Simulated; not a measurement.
# Timings for BGeH2: PBE, CCSDT(Q) and more

BGeH2 has 4 atoms, and is taken here with a charge of +1 and with spin multiplicity 3, which need not be its ground state. A run at the CCSDT(Q)/cc-pVTZ level (101 basis functions) finished in 8.0 s, on one NVIDIA H100 GPU and 2 threads of an AMD EPYC 7R13 (Zen 3). Every run below took under a minute.

Neighbour distances: B–Ge 2.00 Å, B–H 1.20 Å. Single points, computed with an electronic-structure code. Settings: cc-pVTZ (101 functions); unrestricted.

| Method | Energy (hartree) | Correlation energy (hartree) | Wall time | Hardware | Notes |
| --- | --- | --- | --- | --- | --- |
| PBE | −2102.32854 | – | 3.3 s | 1 thread, AMD EPYC 7R13 (Zen 3) |  |
| revPBE | −2102.52987 | – | 3.2 s | 1 thread, AMD EPYC 7R13 (Zen 3) |  |
| r²SCAN | −2102.65645 | – | 8.0 s | 1 thread, AMD EPYC 7R13 (Zen 3) | also forces |
| HF | −2100.90229 | – | 3.9 s | 1 thread, AMD EPYC 7R13 (Zen 3) |  |
| B3LYP | −2102.74221 | – | 2.5 s | 1 thread, AMD EPYC 7R13 (Zen 3) |  |
| PBE0 | −2102.38658 | – | 3.1 s | 1 thread, AMD EPYC 7R13 (Zen 3) | also forces |
| ωB97M-V | −2102.55246 | – | 9.0 s | 1 thread, AMD EPYC 7R13 (Zen 3) | also forces |
| B2PLYP | −2102.24759 | – | 5.5 s | 1 thread, AMD EPYC 7R13 (Zen 3) | 15 frozen orbitals |
| RPA@PBE | −2101.18972 | −0.32394 | 6.0 s | 1 thread, AMD EPYC 7R13 (Zen 3) | 15 frozen orbitals |
| CCSD(T) | −2101.08146 | −0.17915 | 30 s | 1 thread, AMD EPYC 7R13 (Zen 3) | 15 frozen orbitals; also forces |
| CCSDT(Q) | −2101.08314 | −0.18083 | 8.0 s | 1 × NVIDIA H100 + 2 threads, AMD EPYC 7R13 (Zen 3) | 15 frozen orbitals |

No ratio to PBE is drawn for the higher levels, because of different hardware or settings or searches for a lower state. CCSDT(Q) lies 1.68 millihartree below CCSD(T).

The CCSDT(Q) run was launched with `dft run in.yaml --threads 2 --pin off --events-out ev --progress --plain --max-ram 15360MiB --backend cuda --devices 0, --max-vram 18GiB`.

Each time is the wall time of a single run on a host shared with other jobs, which makes it rough. Other jobs may have used the GPU too. The program was a development build of December 2026, and later builds may differ in speed. Unless noted, its times include a search for a lower state from other starts. The results hold for the settings shown, and need not be converged.
